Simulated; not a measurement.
Timings for C2H5F3Ge: BLYP, CCSD(T) and more

C2H5F3Ge (SMILES C[CH2][Ge]([F])([F])[F]) has 11 atoms, and is taken here as neutral and with spin multiplicity 1. A run at the CCSD(T)/def2-TZVPP level (273 basis functions) needed 11 min, on 4 threads of an Arm Neoverse V2.

Neighbour distances: Ge–F 1.72 Å, Ge–C 1.92 Å, C–C 1.52 Å, C–H 1.09 Å. Single points, run with an electronic-structure code. Each run used 4 threads of an Arm Neoverse V2.

Method      Basis                       Energy (hartree)  Correlation energy (hartree)  HOMO–LUMO gap (eV)  Dipole (D)  Wall time  Notes
BLYP-D4     def2-TZVPP (273 functions)  −2456.06408       –                             7.01                –           3.0 s
revPBE-D4   def2-TZVPP (273 functions)  −2455.78864       –                             7.17                –           3.0 s
B97M-V      def2-TZVPP (273 functions)  −2455.56727       –                             7.79                –           14 s
r²SCAN-D4   def2-TZVPP (273 functions)  −2455.88524       –                             7.86                3.88        7.0 s      also forces
HSE06-D4    def2-TZVPP (273 functions)  −2455.40481       –                             8.81                –           5.5 s
PBE0-D4     def2-TZVPP (273 functions)  −2455.42141       –                             9.59                –           4.9 s
r²SCAN0-D4  def2-TZVPP (273 functions)  −2455.81886       –                             10.10               –           8.0 s
PBE-QIDH    def2-TZVPP (273 functions)  −2455.05025       –                             –                   –           9.0 s      14 frozen orbitals
MP2         def2-QZVPP (524 functions)  −2454.40723       −1.70534                      –                   –           41 s       14 frozen orbitals
RPA@PBE     def2-TZVPP (273 functions)  −2454.61604       −2.06597                      –                   –           9.0 s      14 frozen orbitals
CCSD(T)     def2-TZVPP (273 functions)  −2454.05098       −1.40975                      –                   –           11 min     14 frozen orbitals

On like hardware and at like settings, PBE-QIDH/def2-TZVPP took about 3.1 times as long as BLYP-D4/def2-TZVPP, RPA@PBE/def2-TZVPP about 3.0 times and CCSD(T)/def2-TZVPP about 220 times. No ratio to BLYP-D4/def2-TZVPP is drawn for r²SCAN-D4/def2-TZVPP or MP2/def2-QZVPP, since the runs differ in settings.

The CCSD(T)/def2-TZVPP run was launched with:
    dft run in.yaml --threads 4 --pin off --events-out ev --progress --plain --max-ram 11315MiB

Each time is the wall time of a single run on a host shared with other jobs, which makes it rough. The program was a development build of December 2026, and later builds may differ in speed. Unless noted, its times include a search for a lower state from other starts. The results hold for the settings shown, and need not be converged.
